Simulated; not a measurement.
# BeH3 at 18 levels of theory: results, times and hardware

BeH3 has 4 atoms, and is taken here with a charge of −1 and with spin multiplicity 1. A run at the full CI/6-31++G** level (37 basis functions) took 54 s, on 1 thread of an Arm Neoverse V1.

Neighbour distances: Be–H 1.43 Å. The geometry need not be a minimum. Single points, run with an electronic-structure code. Hardware for each run: 1 thread of an Arm Neoverse V1.

| Method | Basis | Energy (hartree) | Correlation energy (hartree) | HOMO–LUMO gap (eV) | Wall time | Notes |
| --- | --- | --- | --- | --- | --- | --- |
| PBE | 6-31++G** (37 functions) | −16.48123 | – | 3.55 | 0.36 s |  |
| revPBE | 6-31++G** (37 functions) | −16.52443 | – | – | 0.36 s |  |
| B97M-V | 6-31++G** (37 functions) | −16.56279 | – | – | 1.8 s |  |
| r²SCAN | 6-31++G** (37 functions) | −16.51006 | – | – | 0.81 s |  |
| HF | aug-cc-pVDZ (50 functions) | −16.34322 | – | 7.47 | 0.09 s |  |
| B3LYP | 6-31++G** (37 functions) | −16.54835 | – | – | 0.48 s |  |
| PBE0 | 6-31++G** (37 functions) | −16.49199 | – | 4.98 | 0.36 s |  |
| ωB97M-V | 6-31++G** (37 functions) | −16.50232 | – | 7.41 | 1.6 s |  |
| B2PLYP | 6-31++G** (37 functions) | −16.49495 | – | – | 0.63 s | 1 frozen orbital |
| MP2 | 6-31++G** (37 functions) | −16.42187 | −0.07938 | – | 0.21 s | no frozen orbitals |
| RPA@PBE | 6-31++G** (37 functions) | −16.51002 | −0.17429 | – | 0.51 s | 1 frozen orbital |
| MRCISD+Q(2,2) | 6-31++G** (37 functions) | −16.43950 | – | – | 0.48 s | frozen core |
| SC-NEVPT2(2,2) | 6-31++G** (37 functions) | −16.41785 | – | – | 0.33 s | frozen core |
| CCSD(T) | 6-31++G** (37 functions) | −16.43872 | −0.09622 | – | 0.24 s | 1 frozen orbital |
| CCSD(T) | pcseg-2 (57 functions) | −16.46200 | −0.11700 | – | 0.42 s | no frozen orbitals |
| BCCD(T) | 6-31++G** (37 functions) | −16.43872 | −0.09623 | – | 0.33 s | 1 frozen orbital |
| CCSDT | 6-31++G** (37 functions) | −16.44341 | −0.10092 | – | 1.3 s | no frozen orbitals |
| CCSDT(Q) | 6-31++G** (37 functions) | −16.43907 | −0.09658 | – | 1.7 s | 1 frozen orbital |
| full CI | 6-31++G** (37 functions) | −16.43908 | – | – | 54 s | 1 frozen orbital |

At the same numerical settings on the same kind of machine, CCSDT(Q)/6-31++G** took about as long as B97M-V/6-31++G**, and full CI/6-31++G** about 30 times as long. No ratio to B97M-V/6-31++G** is drawn for some of the others, because of different settings, a very short run or possibly different loads on the hosts. CCSDT(Q)/6-31++G** lies 0.35 millihartree below CCSD(T)/6-31++G**.

The full CI/6-31++G** run was launched with `dft run in.yaml --threads 1 --pin off --events-out ev --progress --plain --max-ram 2393MiB`.

Each time is the wall time of a single run on a host shared with other jobs, which makes it rough. The program was a development build of December 2026, and later builds may differ in speed. Unless noted, its times include a search for a lower state from other starts. Results belong to these settings; their convergence is not shown here.
